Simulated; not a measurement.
# How long does r²SCAN take for CFOS2?

CFOS2 (SMILES O=C1S[S]1F) has 5 atoms, and is taken here as neutral and with spin multiplicity 2. A run at the r²SCAN-D4/def2-SVP level (78 basis functions) took 7.8 s, on 1 thread of an AMD EPYC (Zen 3).

Neighbour distances: S–S 2.28 Å, S–F 1.71 Å, C–S 1.71 to 1.79 Å, C–O 1.18 Å. Single points, run with an electronic-structure code. Settings: unrestricted. Hardware for each run: 1 thread of an AMD EPYC (Zen 3).

| Method | Basis | Energy (hartree) | Wall time | Notes |
| --- | --- | --- | --- | --- |
| r²SCAN-D4 | def2-SVP (78 functions) | −1008.92006 | 7.8 s | no search from other starts |
| HF | STO-3G (33 functions) | −995.50770 | 3.6 s |  |

No ratio is drawn from the two times, since the runs differ in settings.

The r²SCAN-D4/def2-SVP run was launched with `dft run input.yaml --threads 1 --pin off --max-ram 2610MiB --events-out events.jsonl --progress --plain --runs-dir runs`.

Times are wall-clock times, each measured once on a shared host, where other jobs can slow it. The times of the program are those of a development build of December 2026. Unless noted, its times include a search for a lower state from other starts. Results belong to these settings; their convergence is not shown here.
